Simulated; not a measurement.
# AlB2H5S at 6 levels of theory: results, times and hardware

AlB2H5S has 9 atoms, and is taken here as neutral and with spin multiplicity 1. A run at the CCSD(T)/def2-TZVPP level (216 basis functions) needed 64 s, on 2 threads of an Arm Neoverse V1. Every run below took under five minutes.

Neighbour distances include: Al–S 2.14 Å, B–S 1.86 Å, Al–B 2.11 to 2.17 Å, B–B 1.68 Å. Single points, run with an electronic-structure code. Settings: def2-TZVPP (216 functions). Hardware for each run: 2 threads of an Arm Neoverse V1.
- PBE-D4: 3.0 s; energy −693.01380 hartree
- r²SCAN-D4: 7.0 s; energy −693.32112 hartree
- B3LYP-D4: 4.1 s; energy −693.46604 hartree
- PBE0-D4: 4.2 s; energy −693.08613 hartree, HOMO–LUMO gap 6.31 eV
- ωB97M-V: 13 s; energy −693.32749 hartree
- CCSD(T) (12 frozen orbitals): 64 s; energy −692.34853 hartree, correlation energy −0.56312 hartree

With matching settings and hardware, r²SCAN-D4 took about 2.4 times as long as PBE-D4, ωB97M-V about 4.4 times and CCSD(T) about 22 times.

The CCSD(T) run was launched with `dft run in.yaml --threads 2 --pin off --events-out ev --progress --plain --max-ram 4352MiB`.

Times are wall-clock times, each measured once on a host shared with other jobs, which makes it rough. The program was a development build of December 2026, and later builds may differ in speed. Unless noted, its times include a search for a lower state from other starts. The results hold for the settings shown, and need not be converged.
